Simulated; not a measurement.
# How long does CCSD(T) take for CH9NSi4?

CH9NSi4 (SMILES N#C[SiH2][SiH]([SiH3])[SiH3]) has 15 atoms, and is taken here as neutral and with spin multiplicity 1. A run at the CCSD(T)/def2-SVP level (145 basis functions) finished in 1.9 min, on 2 threads of an AMD EPYC (Zen 3).

Neighbour distances: Si–Si 2.36 Å, Si–C 1.87 Å, C–N 1.16 Å, Si–H 1.49 to 1.50 Å. Single points, computed with an electronic-structure code. Each one ran with 2 threads of an AMD EPYC (Zen 3).

| Method | Basis | Energy (hartree) | Correlation energy (hartree) | Wall time | Notes |
| --- | --- | --- | --- | --- | --- |
| MP2 | def2-TZVPP (356 functions) | −1254.19836 | −0.83520 | 77 s | 22 frozen orbitals |
| CCSD(T) | def2-SVP (145 functions) | −1253.63356 | −0.78977 | 1.9 min | 22 frozen orbitals |

No cost ratio is given, since the runs differ in settings.

Another geometry was used too. Neighbour distances: Si–Si 2.33 to 2.34 Å, Si–C 1.87 Å, C–N 1.15 Å, Si–H 1.46 to 1.49 Å. Single point, computed with an electronic-structure code. Settings: def2-SVP (145 functions); no search from other starts. r²SCAN-D4 took 12 s on 2 threads of an AMD EPYC (Zen 3). Result: energy −1255.62053 hartree, HOMO–LUMO gap 6.31 eV.

The CCSD(T)/def2-SVP run was launched with `dft run input.yaml --threads 2 --pin off --max-ram 5220MiB --events-out events.jsonl --progress --plain --runs-dir runs`.

Times are wall-clock times, each measured once on a host shared with other jobs, which makes it rough. The times of the program are those of a development build of December 2026. Unless noted, its times include a search for a lower state from other starts. Results belong to these settings; their convergence is not shown here.
